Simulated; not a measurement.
# The cost of calculations on Rb3GaO3

The system is a crystal of composition Rb3GaO3. A run at the r²SCAN level (14 atoms, 4×4×4 k mesh) needed 44 s, on 1 thread of an Intel Xeon 6975P-C (Granite Rapids). Every run below took under a minute.

Cell: 14 atoms, space group C2/m, edges of 6.826, 6.826 and 6.805 Å, angles of 97.4°, 97.4° and 114.2°, 20.07 Å³ per atom. Single points with forces and stress, computed with an electronic-structure code. Settings: a 4×4×4 k mesh; no spin polarisation.

| Method | Basis | Gap (eV) | Pressure (GPa) | Largest force (eV/Å) | Wall time | Hardware | Notes |
| --- | --- | --- | --- | --- | --- | --- | --- |
| PBE | PAW, 420 eV | 2.62 | 2.2 | 0.367 | 32 s | 1 thread, Arm Neoverse V2 |  |
| r²SCAN | PAW, 500 eV | 3.13 | −0.3 | 0.129 | 44 s | 1 thread, Intel Xeon 6975P-C (Granite Rapids) | also populations and field gradients |

No ratio is drawn from the two times, since the runs differ in hardware and settings.

The r²SCAN run was launched with `dft run input.yaml --threads 1 --pin off --max-ram 2560MiB --backend cpu --events-out ev --progress --plain --runs-dir out`.

Times are wall-clock times, each measured once on a shared host, where other jobs can slow it. The times of the program are those of a development build of December 2026. Gaps are read on the k mesh, which can miss the band edges. The results hold for the settings shown, and need not be converged.
